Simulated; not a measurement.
# The cost of calculations on Ge5SiH14

Ge5SiH14 has 20 atoms, and is taken here as neutral and with spin multiplicity 3, which need not be its ground state. A run at the PBE0-D4/def2-TZVP level (361 basis functions) needed 78 s, on 4 threads of an Intel Xeon Platinum 8488C (Sapphire Rapids). Every run below took under five minutes.

Neighbour distances: Ge–Ge 2.42 Å, Ge–Si 2.38 to 2.39 Å, Ge–H 1.54 Å, Si–H 1.50 Å. Single points, computed with an electronic-structure code. Settings: def2-TZVP (361 functions); unrestricted; no search from other starts. Each run used 4 threads of an Intel Xeon Platinum 8488C (Sapphire Rapids).
- PBE-D4 (started from an earlier run): 31 s; energy −10681.03272 hartree
- r²SCAN-D4 (started from an earlier run): 70 s; energy −10682.69369 hartree
- PBE0-D4: 78 s; energy −10681.33677 hartree

No ratio to PBE-D4 is drawn for r²SCAN-D4 or PBE0-D4, because of different settings or a start from an earlier run.

The PBE0-D4 run was launched with `dft run in.yaml --threads 4 --pin off --events-out ev --progress --plain --max-ram 6963MiB`.

Times are wall-clock times, each measured once on a shared host, where other jobs can slow it. The program was a development build of December 2026, and later builds may differ in speed. The results hold for the settings shown, and need not be converged.
